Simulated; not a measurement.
How long does r²SCAN take for C3H3AlO?

C3H3AlO has 8 atoms, and is taken here as neutral and with spin multiplicity 1. A run at the r²SCAN-D4/def2-SVP level (89 basis functions) needed 4.5 s, on 1 thread of an Intel Xeon at 2.5 GHz (Skylake/Cascade Lake). Every run below took under ten seconds.

Neighbour distances include: Al–O 1.71 Å, Al–C 2.26 Å, C–O 1.40 Å, C–C 1.25 to 1.49 Å. Single points, computed with an electronic-structure code. Hardware for each run: 1 thread of an Intel Xeon at 2.5 GHz (Skylake/Cascade Lake).

Method     Basis                    Energy (hartree)  Wall time  Notes
r²SCAN-D4  def2-SVP (89 functions)  −433.34213        4.5 s      no search from other starts
HF         STO-3G (32 functions)    −426.67344        0.69 s

No cost ratio is given, since the runs differ in settings.

The r²SCAN-D4/def2-SVP run was launched with:
    dft run input.yaml --threads 1 --pin off --max-ram 2610MiB --events-out events.jsonl --progress --plain --runs-dir runs

Each time is the wall time of a single run on a shared host, where other jobs can slow it. The times of the program are those of a development build of December 2026. Unless noted, its times include a search for a lower state from other starts. The results hold for the settings shown, and need not be converged.
